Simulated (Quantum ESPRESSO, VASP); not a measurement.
# Cd2Br: results and run times by method

The system is a crystal of composition Cd2Br. A run at the r²SCAN level (3 atoms, 13×13×7 k mesh) finished in 38 min in VASP, with 1 MPI rank on an AMD EPYC (Zen 5).

Cell: 3 atoms, space group P6/mmm, edges of 6.487, 6.487 and 4.552 Å, angles of 90°, 90° and 120°, 55.30 Å³ per atom. Single point with forces and stress, run with Quantum ESPRESSO 7.5. Settings: plane waves to 816 eV with SSSP 1.3 efficiency PBE; a 5×5×6 k mesh; no spin polarisation. Result: no gap, pressure −2.4 GPa.

Another cell: 3 atoms, edges of 3.939, 3.939 and 6.246 Å, angles of 90°, 90° and 120°, 27.97 Å³ per atom. Single point with forces, stress and fields on a grid, run with VASP 6.6.1. Settings: plane waves to 520 eV with PAW (Br, Cd); a 13×13×7 k mesh; no spin polarisation. r²SCAN took 38 min with 1 MPI rank on an AMD EPYC (Zen 5). Result: no gap, pressure 47.1 GPa, largest force 14.797 eV/Å.

The forces show that the atoms are well away from equilibrium. The time of r²SCAN includes a first step with PBE, which took 7.2 min.

Each step of the r²SCAN run was launched with `mpirun -np 1 vasp_std > vasp.out`.

Times are wall-clock times, each measured once on a shared host, where other jobs can slow it. Results belong to these settings; their convergence is not shown here.
